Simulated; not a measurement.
# B64CP64: results and run times by method

The system is a supercell of composition B64CP64 with a charge of +1 per cell. A run at the HSE06 level (129 atoms, 1×1×1 shifted k mesh) needed 65 s, on one NVIDIA H100 GPU and 4 threads of an AMD EPYC 7R13 (Zen 3), building on an earlier run. Every run below took under five minutes.

Cell: 129 atoms, edges of 12.864 Å, angles of 60°, 11.67 Å³ per atom. Single points with forces, run with an electronic-structure code. Settings: spin-polarised; total moment held. Each run used one NVIDIA H100 GPU and 4 threads of an AMD EPYC 7R13 (Zen 3).
- PBE (plane waves to 420 eV with PAW (an earlier set); 2×2×2 shifted mesh; started from an earlier run; also populations, field gradients and analysis of states): 30 s; gap 0.10 eV, largest force 0.254 eV/Å, net moment 1.00 μB
- r²SCAN (plane waves to 500 eV with PAW (an earlier set); 2×2×2 shifted mesh): 14 s; gap 0.31 eV, largest force 0.795 eV/Å, net moment 1.00 μB
- HSE06 (plane waves to 420 eV with PAW (an earlier set); 1×1×1 shifted mesh; started from an earlier run; also populations, field gradients and analysis of states): 65 s; largest force 0.638 eV/Å

No ratio to PBE is drawn for r²SCAN or HSE06, since the runs differ in settings. At one k point in this cell, the results of HSE06 may be off.

Times are wall-clock times, each measured once on a host shared with other jobs, which makes it rough. Other jobs may have used the GPU too. The program was a development build of December 2026, and later builds may differ in speed. With spin, its times can include a search for a lower state. Gaps lie between the cell's highest filled and lowest empty level on the k mesh. The results hold for the settings shown, and need not be converged.
